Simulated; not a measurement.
# ZrAl15HO24 at 2 levels of theory: results, times and hardware

The system is a supercell of composition ZrAl15HO24 with a charge of +1 per cell. A run at the HSE06 level (41 atoms, 1×1×1 shifted k mesh) needed 11 s, on one NVIDIA H100 GPU and 4 threads of an AMD EPYC 7R13 (Zen 3).

Cell: 41 atoms, edges of 5.139, 10.279 and 10.279 Å, angles of 55.3°, 8.35 Å³ per atom. Single points with forces, populations and analysis of states, run with an electronic-structure code. Settings: a 1×1×1 shifted k mesh; spin-polarised; symmetry off. Each run used one NVIDIA H100 GPU and 4 threads of an AMD EPYC 7R13 (Zen 3).
- r²SCAN (plane waves to 500 eV with PAW): 5.8 s; gap 3.22 eV, largest force 0.151 eV/Å, net moment 1.00 μB
- HSE06 (plane waves to 420 eV with PAW): 11 s; gap 4.03 eV, largest force 0.161 eV/Å, net moment 1.00 μB

No cost ratio is given, since the runs differ in settings.

The HSE06 run was launched with `dft run in.yaml --threads 4 --pin off --max-ram 42750MiB --runs-dir r --events-out ev --progress --plain --backend cuda --devices 0, --max-vram 37GiB`.

Times are wall-clock times, each measured once on a host shared with other jobs, which makes it rough. Other jobs may have used the GPU too. The program was a development build of December 2026, and later builds may differ in speed. With spin, its times can include a search for a lower state. Gaps lie between the cell's highest filled and lowest empty level on the k mesh. The 1×1×1 mesh is coarse, and a denser one would cost more. The results hold for the settings shown, and need not be converged.
